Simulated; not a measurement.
# How long does CCSD(T) take for C2H4ClKSi?

C2H4ClKSi has 9 atoms, and is taken here as neutral and with spin multiplicity 1. A run at the CCSD(T)/def2-SVP level (108 basis functions) needed 16 s, on 2 threads of an Intel Xeon at 2.5 GHz (Skylake/Cascade Lake).

Neighbour distances include: K–Cl 2.90 Å, K–Si 3.10 Å, Si–Cl 2.32 Å, Si–C 1.73 Å. Single points, computed with an electronic-structure code. Each run used 2 threads of an Intel Xeon at 2.5 GHz (Skylake/Cascade Lake).
- MP2 (def2-TZVPP, 235 functions; 17 frozen orbitals): 15 s; energy −1426.53670 hartree, correlation energy −0.81445 hartree
- CCSD(T) (def2-SVP, 108 functions; 17 frozen orbitals): 16 s; energy −1425.93077 hartree, correlation energy −0.62565 hartree

No ratio is drawn from the two times, since the runs differ in settings.

Another geometry was used too. Neighbour distances include: K–Cl 2.72 Å, K–Si 2.98 Å, Si–Cl 2.24 Å, Si–C 1.76 Å. Single point, computed with an electronic-structure code. Settings: def2-SVP (108 functions); no search from other starts. r²SCAN-D4 took 4.8 s on 2 threads of an Intel Xeon at 2.5 GHz (Skylake/Cascade Lake). Result: energy −1427.75613 hartree.

The CCSD(T)/def2-SVP run was launched with `dft run input.yaml --threads 2 --pin off --max-ram 4350MiB --events-out events.jsonl --progress --plain --runs-dir runs`.

Each time is the wall time of a single run on a shared host, where other jobs can slow it. The program was a development build of December 2026, and later builds may differ in speed. Unless noted, its times include a search for a lower state from other starts. The results hold for the settings shown, and need not be converged.
